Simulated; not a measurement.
What SVWN5 and PBE0 cost for MoS2ClF

MoS2ClF has 5 atoms, and is taken here with a charge of +1 and with spin multiplicity 2. A run at the PBE0/def2-TZVPD level (218 basis functions) needed 19 s, on 2 threads of an Arm Neoverse V2.

Neighbour distances: Mo–Cl 2.24 Å, Mo–S 2.09 Å, Mo–F 1.83 Å. Single point, run with an electronic-structure code. Settings: def2-TZVPD (218 functions); unrestricted; core potential. PBE0 took 19 s on 2 threads of an Arm Neoverse V2. Result: energy −1424.02416 hartree.

Another geometry was used too. Neighbour distances: Mo–Cl 2.23 Å, Mo–S 2.09 Å, Mo–F 1.83 Å. Single point with forces, run with an electronic-structure code. Settings: def2-SVPD (138 functions); unrestricted; core potential. SVWN5 took 4.5 s on 4 threads of an Intel Xeon Platinum 8488C (Sapphire Rapids). Result: energy −1419.09124 hartree.

The PBE0/def2-TZVPD run was launched with:
    dft run input.yaml --threads 2 --pin off --max-ram 5220MiB --events-out events.jsonl --progress --plain --runs-dir runs

Times are wall-clock times, each measured once on a host shared with other jobs, which makes it rough. The times of the program are those of a development build of December 2026. Unless noted, its times include a search for a lower state from other starts. The results hold for the settings shown, and need not be converged.
